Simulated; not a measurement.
# The cost of calculations on C4H9PSSi

C4H9PSSi (SMILES P[SiH]1SCC12CC2) has 16 atoms, and is taken here as neutral and with spin multiplicity 1. A run at the CCSD(T)/def2-SVP level (155 basis functions) took 35 s, on 4 threads of an Arm Neoverse V1.

Neighbour distances include: Si–S 2.17 Å, Si–P 2.29 Å, C–S 1.88 Å, Si–C 1.88 Å. Single points, computed with an electronic-structure code. Each one ran with 4 threads of an Arm Neoverse V1.
- MP2 (def2-TZVPP, 376 functions; 19 frozen orbitals): 14 s; energy −1185.10022 hartree, correlation energy −1.11680 hartree
- CCSD(T) (def2-SVP, 155 functions; 19 frozen orbitals): 35 s; energy −1184.46657 hartree, correlation energy −1.01112 hartree

No cost ratio is given, since the runs differ in settings.

Another geometry was used too. Neighbour distances include: Si–S 2.17 Å, Si–P 2.24 Å, C–S 1.83 Å, Si–C 1.89 Å. Single point, computed with an electronic-structure code. Settings: def2-SVP (155 functions); no search from other starts. r²SCAN-D4 took 2.8 s on 4 threads of an Arm Neoverse V1. Result: energy −1186.25460 hartree.

The CCSD(T)/def2-SVP run was launched with `dft run input.yaml --threads 4 --pin off --max-ram 7830MiB --events-out events.jsonl --progress --plain --runs-dir runs`.

Each time is the wall time of a single run on a shared host, where other jobs can slow it. The times of the program are those of a development build of December 2026. Unless noted, its times include a search for a lower state from other starts. The results hold for the settings shown, and need not be converged.
